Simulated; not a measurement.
# What PBEsol and HSE06 cost for Zr32GeO63

The system is a supercell of composition Zr32GeO63 with a charge of −2 per cell. A run at the HSE06 level (96 atoms, 1×1×1 shifted k mesh) finished in 34 s, on one NVIDIA GB200 GPU and 8 threads of an Arm Neoverse V2. Every run below took under a minute.

Cell: 96 atoms, edges of 10.256, 10.423 and 10.590 Å, angles of 90°, 99.6° and 90°, 11.63 Å³ per atom. Single point with forces, populations and analysis of states, computed with an electronic-structure code. Settings: plane waves to 420 eV with PAW; a 1×1×1 shifted k mesh; no spin polarisation; symmetry off. HSE06 took 34 s on one NVIDIA GB200 GPU and 8 threads of an Arm Neoverse V2. Result: gap 1.90 eV, largest force 0.300 eV/Å.

Starting cell: 96 atoms, edges of 10.256, 10.423 and 10.590 Å, angles of 90°, 99.6° and 90°, 11.63 Å³ per atom. Its atoms' positions may differ from those above. Relaxation of the atoms, computed with an electronic-structure code. Further output: populations. Settings: plane waves to 420 eV with PAW; a 1×1×1 shifted k mesh; no spin polarisation; symmetry off. PBEsol took 12 s on one NVIDIA GB200 GPU and 8 threads of an Arm Neoverse V2. Result: gap 1.07 eV.

The HSE06 run was launched with `dft run in.yaml --threads 8 --pin off --max-ram 118750MiB --runs-dir r --events-out ev --progress --plain --backend cuda --devices 0, --max-vram 170GiB`.

Each time is the wall time of a single run on a host shared with other jobs, which makes it rough. Other jobs may have used the GPU too. The program was a development build of December 2026, and later builds may differ in speed. Gaps lie between the cell's highest filled and lowest empty level on the k mesh. Results belong to these settings; their convergence is not shown here.
